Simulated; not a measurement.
How long does CCSD(T) take for CH4ClSiSn?

CH4ClSiSn has 8 atoms, and is taken here with a charge of +1 and with spin multiplicity 1. A run at the CCSD(T)/def2-SVP level (96 basis functions) took 27 s, on 1 thread of an AMD EPYC (Zen 3).

Neighbour distances include: Sn–Cl 2.63 Å, Sn–Si 2.63 Å, Si–Cl 2.23 Å, Si–C 1.85 Å. Single points, run with an electronic-structure code. Settings: core potential. Each one ran with 1 thread of an AMD EPYC (Zen 3).

Method   Basis                       Energy (hartree)  Correlation energy (hartree)  HOMO–LUMO gap (eV)  Wall time  Notes
PBE0     def2-TZVPD (218 functions)  −1004.02796       –                             3.34                36 s       also forces
MP2      def2-TZVPP (221 functions)  −1002.60522       −0.76768                      –                   29 s       15 frozen orbitals
CCSD(T)  def2-SVP (96 functions)     −1002.03700       −0.51156                      –                   27 s       15 frozen orbitals

No ratio to PBE0/def2-TZVPD is drawn for MP2/def2-TZVPP or CCSD(T)/def2-SVP, since the runs differ in settings.

The CCSD(T)/def2-SVP run was launched with:
    dft run input.yaml --threads 1 --pin off --max-ram 2610MiB --events-out events.jsonl --progress --plain --runs-dir runs

Times are wall-clock times, each measured once on a host shared with other jobs, which makes it rough. The times of the program are those of a development build of December 2026. Unless noted, its times include a search for a lower state from other starts. The results hold for the settings shown, and need not be converged.
